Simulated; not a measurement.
# What PBE and CCSD(T) cost for GaSiH

GaSiH has 3 atoms, and is taken here as neutral and with spin multiplicity 3, which need not be its ground state. A run at the CCSD(T)/def2-QZVPP level (189 basis functions) finished in 56 s, on 1 thread of an Arm Neoverse V1. Every run below took under a minute.

Neighbour distances: Ga–Si 2.30 Å, Ga–H 1.58 Å. Single points, computed with an electronic-structure code. Settings: def2-QZVPP (189 functions). Hardware for each run: 1 thread of an Arm Neoverse V1.

| Method | Energy (hartree) | Correlation energy (hartree) | Wall time | Notes |
| --- | --- | --- | --- | --- |
| BLYP | −2215.00237 | – | 7.0 s | unrestricted |
| PBE | −2214.48722 | – | 6.0 s | unrestricted |
| B97M-V | −2214.47549 | – | 20 s | unrestricted |
| r²SCAN | −2214.88159 | – | 16 s | unrestricted |
| HF | −2212.74765 | – | 11 s | unrestricted |
| B3LYP | −2214.99269 | – | 12 s | unrestricted |
| PBE0 | −2214.54426 | – | 11 s | unrestricted |
| ωB97M-V | −2214.78633 | – | 27 s | unrestricted |
| B2PLYP | −2214.37953 | – | 17 s | 19 frozen orbitals; unrestricted |
| CCSD(T) | −2212.93202 | −0.18903 | 56 s | 19 frozen orbitals; restricted open-shell |

No ratio to PBE is drawn for the higher levels, because of different settings or searches for a lower state.

The CCSD(T) run was launched with `dft run in.yaml --threads 1 --pin off --events-out ev --progress --plain --max-ram 2393MiB`.

Each time is the wall time of a single run on a host shared with other jobs, which makes it rough. The times of the program are those of a development build of December 2026. Unless noted, its times include a search for a lower state from other starts. The results hold for the settings shown, and need not be converged.
